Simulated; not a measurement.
# HgZnS2 at 6 levels of theory: results, times and hardware

The system is a crystal of composition HgZnS2. A run at the G₀W₀@PBE level (4 atoms, 4×4×2 k mesh) took 10 min, on 2 threads of an Arm Neoverse V2.

Cell: 4 atoms, space group P-4m2, edges of 3.966, 3.966 and 5.739 Å, angles of 90°, 22.57 Å³ per atom. Single points, computed with an electronic-structure code. Settings: no spin polarisation.

| Method | Basis | k mesh | Gap (eV) | Pressure (GPa) | Largest force (eV/Å) | Wall time | Hardware | Notes |
| --- | --- | --- | --- | --- | --- | --- | --- | --- |
| PBE | PAW, 420 eV | 6×6×4 | 0.54 | 2.0 | 0.019 | 4.7 s | 2 threads, Arm Neoverse V2 | also forces, stress and bands on a path |
| r²SCAN | PAW, 500 eV | 6×6×4 | 0.91 | 0.0 | 0.001 | 9.2 s | 2 threads, Arm Neoverse V2 | also forces and stress |
| HSE06 | PAW, 420 eV | 4×4×2 | 1.55 | 0.6 | 0.187 | 26 s | 4 threads, Arm Neoverse N1 | also forces and stress |
| HSE06 | PAW, 420 eV | 4×4×4 | 1.55 | 0.6 | 0.190 | 40 s | 4 threads, Arm Neoverse V2 | also forces, stress, bands on a path and fields on a grid |
| G₀W₀@HSE06 | PAW, 420 eV | 4×4×2 | 1.73 | – | – | 4.8 min | 2 threads, Arm Neoverse V2 | 339 empty bands; screening to 140 eV; contour deformation |
| G₀W₀@LDA | PAW, 420 eV | 4×4×2 | 0.94 | – | – | 3.0 min | 2 threads, Arm Neoverse V2 | 339 empty bands; screening to 140 eV; contour deformation |
| G₀W₀@PBE | PAW, 420 eV | 4×4×2 | 1.05 | – | – | 10 min | 2 threads, Arm Neoverse V2 | 623 empty bands; screening to 210 eV; contour deformation |

No ratio to PBE is drawn for the higher levels, since the runs differ in hardware or settings. The 1.73 eV of G₀W₀@HSE06 is a quasiparticle gap; its starting point has 1.55 eV.

The G₀W₀@PBE run was launched with `dft run input.yaml --threads 2 --pin off --max-ram 3686MiB --backend cpu --events-out ev --progress --plain --runs-dir out`.

Times are wall-clock times, each measured once on a shared host, where other jobs can slow it. The times of the program are those of a development build of December 2026. Gaps are read on the k mesh, which can miss the band edges. Results belong to these settings; their convergence is not shown here.
